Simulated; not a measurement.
# SiPNH5: results and run times by method

SiPNH5 (SMILES [SiH2]=N[PH3]) has 8 atoms, and is taken here as neutral and with spin multiplicity 2. A run at the r²SCAN-D4/def2-SVP level (75 basis functions) needed 6.0 s, on 1 thread of an Intel Xeon at 2.5 GHz (Skylake/Cascade Lake).

Neighbour distances: P–N 1.65 Å, Si–N 1.63 Å, P–H 1.40 to 1.50 Å, Si–H 1.45 to 1.46 Å. Single points, run with an electronic-structure code. Settings: unrestricted. Hardware for each run: 1 thread of an Intel Xeon at 2.5 GHz (Skylake/Cascade Lake).

| Method | Basis | Energy (hartree) | Wall time | Notes |
| --- | --- | --- | --- | --- |
| r²SCAN-D4 | def2-SVP (75 functions) | −688.14850 | 6.0 s | no search from other starts |
| HF | STO-3G (28 functions) | −678.92886 | 2.2 s |  |

No ratio is drawn from the two times, since the runs differ in settings. ⟨S²⟩ of the unrestricted determinant reaches 1.33, against 0.75 for a pure spin state. A busy host probably lengthened the run of HF/STO-3G.

The r²SCAN-D4/def2-SVP run was launched with `dft run input.yaml --threads 1 --pin off --max-ram 2610MiB --events-out events.jsonl --progress --plain --runs-dir runs`.

Times are wall-clock times, each measured once on a shared host, where other jobs can slow it. The times of the program are those of a development build of December 2026. Unless noted, its times include a search for a lower state from other starts. Results belong to these settings; their convergence is not shown here.
